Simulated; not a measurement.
# Timings for RbIn3Cl4: PBE and r²SCAN

The system is a crystal of composition RbIn3Cl4. A run at the r²SCAN level (8 atoms, 4×4×4 k mesh) took 17 s, on 1 thread of an Arm Neoverse V1. Every run below took under a minute.

Cell: 8 atoms, space group Pm-3m, edges of 6.518 Å, angles of 90°, 34.62 Å³ per atom. Single points with forces and stress, computed with an electronic-structure code. Settings: no spin polarisation. Hardware for each run: 1 thread of an Arm Neoverse V1.

| Method | Basis | k mesh | Gap (eV) | Pressure (GPa) | Wall time |
| --- | --- | --- | --- | --- | --- |
| PBE | PAW, 420 eV | 2×2×2 | 1.63 | 0.9 | 3.1 s |
| r²SCAN | PAW, 500 eV | 4×4×4 | 1.85 | −0.7 | 17 s |

No cost ratio is given, since the runs differ in settings.

The r²SCAN run was launched with `dft run input.yaml --threads 1 --pin off --max-ram 2560MiB --backend cpu --events-out ev --progress --plain --runs-dir out`.

Times are wall-clock times, each measured once on a shared host, where other jobs can slow it. The program was a development build of December 2026, and later builds may differ in speed. Gaps are read on the k mesh, which can miss the band edges. The results hold for the settings shown, and need not be converged.
